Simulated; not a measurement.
# Timings for C5H5BFN: HF and r²SCAN

C5H5BFN (SMILES Bc1ncccc1F) has 13 atoms, and is taken here as neutral and with spin multiplicity 1. A run at the r²SCAN-D4/def2-SVP level (137 basis functions) needed 1.6 s, on 2 threads of an Intel Xeon 6975P-C (Granite Rapids).

Neighbour distances include: C–F 1.35 Å, C–N 1.31 to 1.34 Å, C–C 1.38 to 1.40 Å, B–C 1.56 Å. Single points, run with an electronic-structure code. Each one ran with 2 threads of an Intel Xeon 6975P-C (Granite Rapids).

| Method | Basis | Energy (hartree) | HOMO–LUMO gap (eV) | Wall time | Notes |
| --- | --- | --- | --- | --- | --- |
| r²SCAN-D4 | def2-SVP (137 functions) | −372.46673 | 3.05 | 1.6 s | no search from other starts |
| HF | STO-3G (45 functions) | −366.04429 | – | 0.24 s |  |

No ratio is drawn from the two times, since the runs differ in settings.

The r²SCAN-D4/def2-SVP run was launched with `dft run input.yaml --threads 2 --pin off --max-ram 5220MiB --events-out events.jsonl --progress --plain --runs-dir runs`.

Each time is the wall time of a single run on a host shared with other jobs, which makes it rough. The program was a development build of December 2026, and later builds may differ in speed. Unless noted, its times include a search for a lower state from other starts. Results belong to these settings; their convergence is not shown here.
